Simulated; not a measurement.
# What PBE and CCSD(T) cost for CH2AlClO

CH2AlClO has 6 atoms, and is taken here with a charge of +1 and with spin multiplicity 2. A run at the CCSD(T)/def2-TZVPP level (174 basis functions) needed 2.4 min, on 2 threads of an Arm Neoverse V1. Every run below took under five minutes.

Neighbour distances include: Al–Cl 2.07 Å, Al–O 1.69 Å, Al–C 1.87 Å, C–O 1.50 Å. Single points, computed with an electronic-structure code. Settings: unrestricted. Each run used 2 threads of an Arm Neoverse V1.

| Method | Basis | Energy (hartree) | Correlation energy (hartree) | Wall time | Notes |
| --- | --- | --- | --- | --- | --- |
| PBE-D4 | def2-TZVPP (174 functions) | −816.49281 | – | 7.0 s |  |
| r²SCAN-D4 | def2-TZVPP (174 functions) | −816.82828 | – | 12 s |  |
| B3LYP-D4 | def2-TZVPP (174 functions) | −816.98037 | – | 7.0 s |  |
| PBE0-D4 | def2-TZVPP (174 functions) | −816.54774 | – | 7.0 s |  |
| ωB97M-V | def2-TZVPP (174 functions) | −816.86167 | – | 24 s |  |
| B2PLYP | def2-TZVPP (174 functions) | −816.61201 | – | 16 s | 12 frozen orbitals |
| MP2 | def2-QZVPP (314 functions) | −815.81375 | −0.67190 | 40 s | 12 frozen orbitals |
| CCSD(T) | def2-TZVPP (174 functions) | −815.79834 | −0.68146 | 2.4 min | 12 frozen orbitals |

No ratio to PBE-D4/def2-TZVPP is drawn for the higher levels, because of different settings or searches for a lower state.

The CCSD(T)/def2-TZVPP run was launched with `dft run in.yaml --threads 2 --pin off --events-out ev --progress --plain --max-ram 4352MiB`.

Times are wall-clock times, each measured once on a host shared with other jobs, which makes it rough. The times of the program are those of a development build of December 2026. Unless noted, its times include a search for a lower state from other starts. Results belong to these settings; their convergence is not shown here.
